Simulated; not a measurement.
# Timings for GaAlH2O: r²SCAN, CCSD(T) and more

GaAlH2O (SMILES [Al][O][GaH2]) has 5 atoms, and is taken here as neutral and with spin multiplicity 1. A run at the CCSD(T)/def2-TZVPP level (149 basis functions) took 27 s, on 2 threads of an Intel Xeon at 2.5 GHz (Skylake/Cascade Lake).

Neighbour distances: Ga–O 1.78 Å, Al–O 1.69 Å, Ga–H 1.56 Å. Single points, run with an electronic-structure code. Each one ran with 2 threads of an Intel Xeon at 2.5 GHz (Skylake/Cascade Lake).

| Method | Basis | Energy (hartree) | Correlation energy (hartree) | HOMO–LUMO gap (eV) | Dipole (D) | Wall time | Notes |
| --- | --- | --- | --- | --- | --- | --- | --- |
| PBE0 | def2-TZVPD (155 functions) | −2243.35476 | – | 5.08 | 0.88 | 5.7 s | also forces |
| CCSD(T) | def2-TZVPP (149 functions) | −2241.85768 | −0.55553 | – | – | 27 s | 15 frozen orbitals |

No cost ratio is given, since the runs differ in settings.

Another geometry was used too. Neighbour distances: Ga–O 1.76 Å, Al–O 1.67 Å, Ga–H 1.56 Å. Single point, computed with an electronic-structure code. Settings: def2-SVP (74 functions); no search from other starts. r²SCAN-D4 took 2.0 s on 2 threads of an Intel Xeon at 2.5 GHz (Skylake/Cascade Lake). Result: energy −2243.30410 hartree.

The CCSD(T)/def2-TZVPP run was launched with `dft run input.yaml --threads 2 --pin off --max-ram 4350MiB --events-out events.jsonl --progress --plain --runs-dir runs`.

Each time is the wall time of a single run on a host shared with other jobs, which makes it rough. The times of the program are those of a development build of December 2026. Unless noted, its times include a search for a lower state from other starts. The results hold for the settings shown, and need not be converged.
